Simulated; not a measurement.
What PBE and CCSD(T) cost for CH6BGeNO

CH6BGeNO (SMILES OBC=[N][GeH3]) has 11 atoms, and is taken here as neutral and with spin multiplicity 1. A run at the CCSD(T)/def2-TZVPP level (256 basis functions) needed 4.0 min, on 4 threads of an Arm Neoverse V1.

Neighbour distances include: Ge–N 1.87 Å, B–O 1.35 Å, C–N 1.27 Å, B–C 1.57 Å. Single points, run with an electronic-structure code. Each run used 4 threads of an Arm Neoverse V1.

Method     Basis                       Energy (hartree)  Correlation energy (hartree)  HOMO–LUMO gap (eV)  Dipole (D)  Wall time  Notes
PBE-D4     def2-TZVPP (256 functions)  −2273.08581       –                             2.63                1.58        2.7 s      also forces
r²SCAN-D4  def2-TZVPP (256 functions)  −2273.52140       –                             3.06                1.55        5.0 s      also forces
PBE0-D4    def2-TZVPP (256 functions)  −2273.15112       –                             5.01                –           3.2 s
ωB97M-V    def2-TZVPP (256 functions)  −2273.44514       –                             9.46                1.53        12 s       also forces
ωB97X-V    def2-TZVPP (256 functions)  −2273.38913       –                             9.68                –           8.5 s
B2PLYP     def2-TZVPP (256 functions)  −2273.12019       –                             –                   –           6.5 s      13 frozen orbitals
MP2        def2-QZVPP (497 functions)  −2272.14871       −1.26738                      –                   –           31 s       13 frozen orbitals
CCSD(T)    def2-TZVPP (256 functions)  −2271.85557       −1.02562                      –                   –           4.0 min    13 frozen orbitals

With matching settings and hardware, r²SCAN-D4/def2-TZVPP took about 1.9 times as long as PBE-D4/def2-TZVPP, and ωB97M-V/def2-TZVPP about 4.5 times. No ratio to PBE-D4/def2-TZVPP is drawn for the other higher levels, since the runs differ in settings.

The CCSD(T)/def2-TZVPP run was launched with:
    dft run in.yaml --threads 4 --pin off --events-out ev --progress --plain --max-ram 10444MiB

Times are wall-clock times, each measured once on a shared host, where other jobs can slow it. The program was a development build of December 2026, and later builds may differ in speed. Unless noted, its times include a search for a lower state from other starts. The results hold for the settings shown, and need not be converged.
